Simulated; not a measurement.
# MgGe2N2 at 2 levels of theory: results, times and hardware

The system is a crystal of composition MgGe2N2. A run at the r²SCAN level (10 atoms, 12×12×2 k mesh) took 38 s, on 1 thread of an Intel Xeon Platinum 8259CL (Cascade Lake).

Cell: 10 atoms, space group P6_3/mmc, edges of 3.046, 3.046 and 19.658 Å, angles of 90°, 90° and 120°, 15.80 Å³ per atom. Single points with forces and stress, computed with an electronic-structure code. Settings: no spin polarisation. Each one ran with 1 thread of an Intel Xeon Platinum 8259CL (Cascade Lake).

| Method | Basis | k mesh | Gap (eV) | Pressure (GPa) | Largest force (eV/Å) | Wall time |
| --- | --- | --- | --- | --- | --- | --- |
| PBE | PAW, 420 eV | 6×6×1 | 1.66 | 0.0 | 0.016 | 4.3 s |
| r²SCAN | PAW, 500 eV | 12×12×2 | 1.95 | −3.2 | 0.417 | 38 s |

No ratio is drawn from the two times, since the runs differ in settings.

The r²SCAN run was launched with `dft run input.yaml --threads 1 --pin off --max-ram 2560MiB --backend cpu --events-out ev --progress --plain --runs-dir out`.

Times are wall-clock times, each measured once on a shared host, where other jobs can slow it. The program was a development build of December 2026, and later builds may differ in speed. Gaps are read on the k mesh, which can miss the band edges. Results belong to these settings; their convergence is not shown here.
